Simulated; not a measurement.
What r²SCAN and PBE0 cost for ZrN2H4F2

ZrN2H4F2 (SMILES [NH2][Zr]([NH2])([F])[F]) has 9 atoms, and is taken here as neutral and with spin multiplicity 3, which need not be its ground state. A run at the PBE0/def2-TZVPD level (230 basis functions) needed 1.9 min, on 2 threads of an Arm Neoverse V1.

Neighbour distances: Zr–F 1.92 Å, Zr–N 2.02 to 2.03 Å, N–H 1.02 Å. Single point, computed with an electronic-structure code. Settings: def2-TZVPD (230 functions); unrestricted; core potential. PBE0 took 1.9 min on 2 threads of an Arm Neoverse V1. Result: energy −358.51867 hartree.

Another geometry was used too. Neighbour distances: Zr–F 1.88 Å, Zr–N 2.02 Å, N–H 1.02 to 1.03 Å. Single point, computed with an electronic-structure code. Settings: def2-SVP (107 functions); unrestricted; no search from other starts; core potential. r²SCAN-D4 took 6.9 s on 2 threads of an Arm Neoverse V1. Result: energy −358.34082 hartree.

The PBE0/def2-TZVPD run was launched with:
    dft run input.yaml --threads 2 --pin off --max-ram 5220MiB --events-out events.jsonl --progress --plain --runs-dir runs

Times are wall-clock times, each measured once on a host shared with other jobs, which makes it rough. The times of the program are those of a development build of December 2026. Unless noted, its times include a search for a lower state from other starts. The results hold for the settings shown, and need not be converged.
